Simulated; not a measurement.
GaAlH2S: results and run times by method

GaAlH2S (SMILES [AlH2-]1[S][Ga+]1) has 5 atoms, and is taken here as neutral and with spin multiplicity 3, which need not be its ground state. A run at the r²SCAN-D4/def2-SVP level (78 basis functions) needed 4.5 s, on 2 threads of an Arm Neoverse V1. Every run below took under ten seconds.

Neighbour distances: Ga–S 2.45 Å, Ga–Al 2.79 Å, Al–S 2.32 Å, Al–H 1.58 Å. Single points, run with an electronic-structure code. Settings: unrestricted. Each one ran with 2 threads of an Arm Neoverse V1.

Method     Basis                    Energy (hartree)  Wall time  Notes
r²SCAN-D4  def2-SVP (78 functions)  −2566.13563       4.5 s      no search from other starts
HF         STO-3G (38 functions)    −2534.35909       6.3 s

No ratio is drawn from the two times, since the runs differ in settings. ⟨S²⟩ of the unrestricted determinant reaches 2.93, against 2.00 for a pure spin state.

The r²SCAN-D4/def2-SVP run was launched with:
    dft run input.yaml --threads 2 --pin off --max-ram 4350MiB --events-out events.jsonl --progress --plain --runs-dir runs

Times are wall-clock times, each measured once on a host shared with other jobs, which makes it rough. The program was a development build of December 2026, and later builds may differ in speed. Unless noted, its times include a search for a lower state from other starts. Results belong to these settings; their convergence is not shown here.
